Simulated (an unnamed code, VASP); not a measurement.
# Timings for Si32: HSE06 and more

The system is a slab of composition Si32. A run at the HSE06 level (32 atoms, 2×2×1 k mesh) took 42 s in the unnamed code, on one NVIDIA H100 GPU and 2 threads of an AMD EPYC 7R13 (Zen 3).

Cell: 32 atoms, edges of 7.683, 7.683 and 23.507 Å, angles of 90°. Single point with forces, populations and analysis of states, computed with the unnamed code. Settings: plane waves to 420 eV with PAW; a 2×2×1 k mesh; no spin polarisation. HSE06 took 42 s on one NVIDIA H100 GPU and 2 threads of an AMD EPYC 7R13 (Zen 3). Result: gap 0.52 eV, largest force 0.162 eV/Å.

Another structure of this composition, at the start: 32 atoms, edges of 6.647, 6.647 and 26.310 Å, angles of 90°. Relaxation of the atoms, computed with the unnamed code. Further output: fields on a grid. Settings: plane waves to 500 eV with PAW; a 5×5×1 k mesh; no spin polarisation. r²SCAN took 1.9 min on 4 threads of an AMD EPYC 9R45 (Zen 5). Result: no gap.

Cell: 32 atoms, edges of 7.683, 7.683 and 23.507 Å, angles of 90°. Single point with forces, stress and fields on a grid, run with VASP 6.6.1. Settings: plane waves to 400 eV with PAW (Si); a 3×3×1 k mesh; no spin polarisation; PBEsol. Result: gap 0.15 eV, largest force 0.045 eV/Å.

The HSE06 run was launched with `dft run in.yaml --threads 2 --pin off --max-ram 30400MiB --runs-dir r --events-out ev --progress --plain --backend cuda --devices 0, --max-vram 18GiB`.

Each time is the wall time of a single run on a shared host, where other jobs can slow it. Other jobs may have used the GPU too. The times of the unnamed code are those of a development build of December 2026. Gaps lie between the cell's highest filled and lowest empty level on the k mesh. The results hold for the settings shown, and need not be converged.
